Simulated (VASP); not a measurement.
# The cost of calculations on BaSb2H2

The system is a crystal of composition BaSb2H2. A run at the HSE06 level (5 atoms, 3×3×2 k mesh) took 13 min in VASP, with 1 MPI rank on an Intel Xeon 6975P-C (Granite Rapids).

Cell: 5 atoms, space group P-3m1, edges of 4.913, 4.913 and 5.315 Å, angles of 90°, 90° and 60°, 22.23 Å³ per atom. Single points with forces and stress, run with VASP 6.6.1. Settings: no spin polarisation.
- PBE (plane waves to 500 eV with PAW (Ba_sv, H, Sb); 6×6×5 mesh): 86 s with 1 MPI rank on an AMD EPYC 7R13 (Zen 3); no gap, pressure 6.1 GPa, largest force 1.345 eV/Å
- HSE06 (plane waves to 400 eV with PAW (Ba_sv, H, Sb_d_GW); 3×3×2 mesh): 13 min with 1 MPI rank on an Intel Xeon 6975P-C (Granite Rapids); no gap, pressure 4.4 GPa, largest force 1.604 eV/Å

No cost ratio is given, since the runs differ in hardware and settings. The forces show that the atoms are well away from equilibrium. The time of HSE06 includes a first step with PBE, which took 12 s. A busy host probably lengthened the run of PBE.

Each step of the HSE06 run was launched with `mpirun -np 1 vasp_std > vasp.out`.

Each time is the wall time of a single run on a host shared with other jobs, which makes it rough. The 3×3×2 mesh is coarse, and a denser one would cost more. The results hold for the settings shown, and need not be converged.
